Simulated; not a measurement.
# BSi4H11O2Cl2: results and run times by method

BSi4H11O2Cl2 has 20 atoms, and is taken here as neutral and with spin multiplicity 1. A run at the CCSD(T)/def2-TZVPP level (499 basis functions) needed 54 s, on one NVIDIA H100 GPU and 4 threads of an AMD EPYC 7R13 (Zen 3). Every run below took under a minute.

Neighbour distances include: Si–Si 2.34 to 2.36 Å, B–Cl 1.77 Å, Si–O 1.68 Å, B–O 1.33 to 1.37 Å. No bond of normal length joins BSi4H10O2Cl and HCl, which come within 1.91 Å. The geometry need not be a minimum. Single points, run with an electronic-structure code.

| Method | Basis | Energy (hartree) | Correlation energy (hartree) | HOMO–LUMO gap (eV) | Wall time | Hardware | Notes |
| --- | --- | --- | --- | --- | --- | --- | --- |
| LDA | def2-TZVPP (499 functions) | −2251.58237 | – | – | 14 s | 1 × NVIDIA H100 + 4 threads, AMD EPYC 7R13 (Zen 3) |  |
| PBE-D4 | def2-TZVPP (499 functions) | −2259.44973 | – | – | 14 s | 1 × NVIDIA H100 + 4 threads, AMD EPYC 7R13 (Zen 3) |  |
| B97M-V | def2-TZVPP (499 functions) | −2260.06181 | – | – | 16 s | 1 × NVIDIA H100 + 4 threads, AMD EPYC 7R13 (Zen 3) |  |
| r²SCAN-D4 | def2-TZVPP (499 functions) | −2260.37080 | – | – | 11 s | 1 × NVIDIA H100 + 4 threads, AMD EPYC 7R13 (Zen 3) |  |
| HF | STO-3G (80 functions) | −2230.25159 | – | – | 0.60 s | 4 threads, AMD EPYC 7R13 (Zen 3) |  |
| B3LYP-D4 | def2-TZVPP (499 functions) | −2260.78468 | – | – | 18 s | 1 × NVIDIA H100 + 4 threads, AMD EPYC 7R13 (Zen 3) |  |
| PBE0-D4 | def2-TZVPP (499 functions) | −2259.65013 | – | 6.59 | 12 s | 1 × NVIDIA H100 + 4 threads, AMD EPYC 7R13 (Zen 3) |  |
| ωB97M-V | def2-TZVPP (499 functions) | −2260.41346 | – | – | 11 s | 1 × NVIDIA H100 + 4 threads, AMD EPYC 7R13 (Zen 3) |  |
| B2PLYP | def2-TZVPP (499 functions) | −2259.74646 | – | – | 6.0 s | 1 × NVIDIA H100 + 4 threads, AMD EPYC 7R13 (Zen 3) | 33 frozen orbitals |
| MP2 | def2-QZVPP (921 functions) | −2257.54505 | −1.58627 | – | 8.0 s | 1 × NVIDIA H100 + 4 threads, AMD EPYC 7R13 (Zen 3) | 33 frozen orbitals |
| RPA@PBE | def2-TZVPP (499 functions) | −2258.28602 | −2.52640 | – | 6.0 s | 1 × NVIDIA H100 + 4 threads, AMD EPYC 7R13 (Zen 3) | 33 frozen orbitals |
| CCSD(T) | def2-TZVPP (499 functions) | −2257.53266 | −1.64304 | – | 54 s | 1 × NVIDIA H100 + 4 threads, AMD EPYC 7R13 (Zen 3) | 33 frozen orbitals |

No ratio to PBE-D4/def2-TZVPP is drawn for the higher levels, because of different settings or a GPU on a shared host.

The CCSD(T)/def2-TZVPP run was launched with `dft run in.yaml --threads 4 --pin off --events-out ev --progress --plain --max-ram 66560MiB --backend cuda --devices 0, --max-vram 37GiB`.

Each time is the wall time of a single run on a shared host, where other jobs can slow it. Other jobs may have used the GPU too. The times of the program are those of a development build of December 2026. Unless noted, its times include a search for a lower state from other starts. Results belong to these settings; their convergence is not shown here.
